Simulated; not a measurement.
# The cost of calculations on C4H6ClNSi

C4H6ClNSi (SMILES [SiH3]c1cc[nH]c1Cl) has 13 atoms, and is taken here as neutral and with spin multiplicity 1. A run at the CCSD(T)/def2-SVP level (136 basis functions) took 38 s, on 2 threads of an Arm Neoverse V2. Every run below took under a minute.

Neighbour distances include: C–Cl 1.71 Å, Si–C 1.86 Å, C–N 1.36 to 1.37 Å, C–C 1.38 to 1.43 Å. Single points, run with an electronic-structure code. Each run used 2 threads of an Arm Neoverse V2.
- MP2 (def2-TZVPP, 323 functions; 15 frozen orbitals): 16 s; energy −959.08141 hartree, correlation energy −1.15490 hartree
- CCSD(T) (def2-SVP, 136 functions; 15 frozen orbitals): 38 s; energy −958.45002 hartree, correlation energy −1.01469 hartree

No cost ratio is given, since the runs differ in settings.

Another geometry was used too. Neighbour distances include: C–Cl 1.71 Å, Si–C 1.87 Å, C–N 1.36 to 1.37 Å, C–C 1.36 to 1.42 Å. Single point, computed with an electronic-structure code. Settings: def2-SVP (136 functions); no search from other starts. r²SCAN-D4 took 4.2 s on 2 threads of an Arm Neoverse V2. Result: energy −959.90317 hartree, HOMO–LUMO gap 5.13 eV.

The CCSD(T)/def2-SVP run was launched with `dft run input.yaml --threads 2 --pin off --max-ram 5220MiB --events-out events.jsonl --progress --plain --runs-dir runs`.

Each time is the wall time of a single run on a shared host, where other jobs can slow it. The program was a development build of December 2026, and later builds may differ in speed. Unless noted, its times include a search for a lower state from other starts. The results hold for the settings shown, and need not be converged.
